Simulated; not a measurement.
CrHO4: results and run times by method

CrHO4 has 6 atoms, and is taken here as neutral and with spin multiplicity 2. A run at the PBE0-D4/def2-TZVPD level (217 basis functions) took 21 s, on 4 threads of an Arm Neoverse V1, building on an earlier run.

Neighbour distances: Cr–O 1.60 to 1.82 Å, O–H 0.97 Å. Single points, run with an electronic-structure code. Settings: def2-TZVPD (217 functions); unrestricted; no search from other starts; started from an earlier run. Hardware for each run: 4 threads of an Arm Neoverse V1.

Method     Energy (hartree)  Wall time
PBE-D4     −1345.64949       12 s
r²SCAN-D4  −1345.97720       29 s
PBE0-D4    −1345.53474       21 s

No ratio to PBE-D4 is drawn for r²SCAN-D4 or PBE0-D4, because of a start from an earlier run.

The PBE0-D4 run was launched with:
    dft run in.yaml --threads 4 --pin off --events-out ev --progress --plain --max-ram 3916MiB

Times are wall-clock times, each measured once on a shared host, where other jobs can slow it. The program was a development build of December 2026, and later builds may differ in speed. Results belong to these settings; their convergence is not shown here.
